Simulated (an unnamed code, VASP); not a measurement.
# What PBE and r²SCAN cost for MoOs

The system is a crystal of composition MoOs. A relaxation of cell and atoms at the r²SCAN level (2 atoms, 11×11×11 k mesh) finished in 10 min in VASP, with 1 MPI rank on an Intel Xeon Platinum 8375C (Ice Lake).

Starting cell: 2 atoms, space group Pm-3m, edges of 3.010 Å, angles of 90°, 13.63 Å³ per atom. Relaxation of cell and atoms, run with VASP 6.6.1. Settings: plane waves to 660 eV with PAW (Mo_sv, Os); an 11×11×11 k mesh; no spin polarisation. r²SCAN took 10 min with 1 MPI rank on an Intel Xeon Platinum 8375C (Ice Lake). Result: relaxed volume 15.09 Å³/atom, no gap.

The time of r²SCAN includes a first relaxation with PBE, which took 1.7 min.

Starting cell: 2 atoms, space group Pm-3m, edges of 3.129 Å, angles of 90°, 15.32 Å³ per atom. Relaxation of cell and atoms, run with the unnamed code. Settings: plane waves to 420 eV with PAW; an 18×18×18 k mesh; no spin polarisation; PBE. Result: relaxed volume 15.24 Å³/atom, no gap.

Each step of the r²SCAN run was launched with `mpirun -np 1 vasp_std > vasp.out`.

Times are wall-clock times, each measured once on a shared host, where other jobs can slow it. The results hold for the settings shown, and need not be converged.
